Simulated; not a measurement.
# How long does RPA@PBE take for PdHO?

PdHO has 3 atoms, and is taken here as neutral and with spin multiplicity 4, which need not be its ground state. A run at the RPA@PBE/def2-SVP level (50 basis functions) needed 9.0 s, on 1 thread of an AMD EPYC 7R13 (Zen 3). Every run below took under a minute.

Neighbour distances: Pd–O 1.93 Å, O–H 0.96 Å. Single points, computed with an electronic-structure code. Settings: def2-SVP (50 functions); unrestricted; core potential. Each one ran with 1 thread of an AMD EPYC 7R13 (Zen 3).

| Method | Energy (hartree) | Correlation energy (hartree) | Wall time | Notes |
| --- | --- | --- | --- | --- |
| PBE | −203.46968 | – | 6.0 s |  |
| revPBE | −203.56926 | – | 6.5 s |  |
| r²SCAN | −203.53388 | – | 16 s |  |
| HF | −202.30604 | – | 2.8 s |  |
| B3LYP | −203.56912 | – | 3.0 s |  |
| PBE0 | −203.42990 | – | 3.4 s |  |
| ωB97M-V | −203.40642 | – | 14 s |  |
| B2PLYP | −203.23356 | – | 6.0 s | 5 frozen orbitals |
| RPA@PBE | −202.87559 | −0.62686 | 9.0 s | 5 frozen orbitals |

No ratio to PBE is drawn for the higher levels, because of searches for a lower state.

The RPA@PBE run was launched with `dft run in.yaml --threads 1 --pin off --events-out ev --progress --plain --max-ram 2816MiB --backend cpu`.

Each time is the wall time of a single run on a shared host, where other jobs can slow it. The times of the program are those of a development build of December 2026. Unless noted, its times include a search for a lower state from other starts. The results hold for the settings shown, and need not be converged.
